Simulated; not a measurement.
# How long does CCSD(T) take for C2H4FNSi?

C2H4FNSi has 9 atoms, and is taken here as neutral and with spin multiplicity 1. A run at the CCSD(T)/def2-SVP level (94 basis functions) finished in 12 s, on 1 thread of an Arm Neoverse V1.

Neighbour distances include: Si–F 1.67 Å, Si–N 1.72 Å, C–C 1.21 Å, N–H 1.02 Å. No bond of normal length joins C2H2 and SiNH2F, which come within 2.13 Å. Single points, run with an electronic-structure code. Settings: def2-SVP (94 functions). Each one ran with 1 thread of an Arm Neoverse V1.

| Method | Energy (hartree) | Correlation energy (hartree) | Wall time | Notes |
| --- | --- | --- | --- | --- |
| PBE | −521.99575 | – | 2.2 s |  |
| SVWN5 | −519.44103 | – | 1.2 s |  |
| r²SCAN | −522.25512 | – | 4.8 s |  |
| HF | −520.59479 | – | 0.97 s |  |
| B3LYP | −522.43429 | – | 2.6 s |  |
| CAM-B3LYP | −522.32236 | – | 2.7 s |  |
| ωB97M-V | −522.31393 | – | 12 s |  |
| B2PLYP | −522.07436 | – | 4.8 s | 9 frozen orbitals |
| MP2 | −521.29254 | −0.69775 | 1.5 s | 9 frozen orbitals |
| RPA@PBE | −521.65108 | −1.09954 | 4.2 s | 9 frozen orbitals |
| CCSD(T) | −521.35380 | −0.75902 | 12 s | 9 frozen orbitals |

At the same numerical settings on the same kind of machine, B2PLYP took about 2.1 times as long as PBE, MP2 about 0.65 times and RPA@PBE about 1.9 times. A ratio under one can come from fewer iterations or a quieter host. No ratio to PBE is drawn for CCSD(T), since the runs differ in settings. MP2 gives 92 % of the correlation energy of CCSD(T).

The CCSD(T) run was launched with `dft run in.yaml --threads 1 --pin off --max-ram 3480MiB --events-out events.jsonl --progress --plain --runs-dir runs`.

Times are wall-clock times, each measured once on a host shared with other jobs, which makes it rough. The program was a development build of December 2026, and later builds may differ in speed. Unless noted, its times include a search for a lower state from other starts. The results hold for the settings shown, and need not be converged.
